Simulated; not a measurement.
CH4KNS: results and run times by method

CH4KNS (SMILES C[S+]1[NH][K-]1) has 8 atoms, and is taken here as neutral and with spin multiplicity 1. A run at the r²SCAN-D4/def2-SVP level (90 basis functions) finished in 2.1 s, on 2 threads of an Arm Neoverse V1.

Neighbour distances include: K–S 2.95 Å, K–N 2.38 Å, N–S 1.66 Å, C–S 1.84 Å. Single points, run with an electronic-structure code. Each run used 2 threads of an Arm Neoverse V1.

Method     Basis                    Energy (hartree)  Wall time  Notes
r²SCAN-D4  def2-SVP (90 functions)  −1092.97090       2.1 s      no search from other starts
HF         STO-3G (36 functions)    −1079.66648       0.16 s

No cost ratio is given, since the runs differ in settings.

The r²SCAN-D4/def2-SVP run was launched with:
    dft run input.yaml --threads 2 --pin off --max-ram 4350MiB --events-out events.jsonl --progress --plain --runs-dir runs

Times are wall-clock times, each measured once on a shared host, where other jobs can slow it. The times of the program are those of a development build of December 2026. Unless noted, its times include a search for a lower state from other starts. The results hold for the settings shown, and need not be converged.
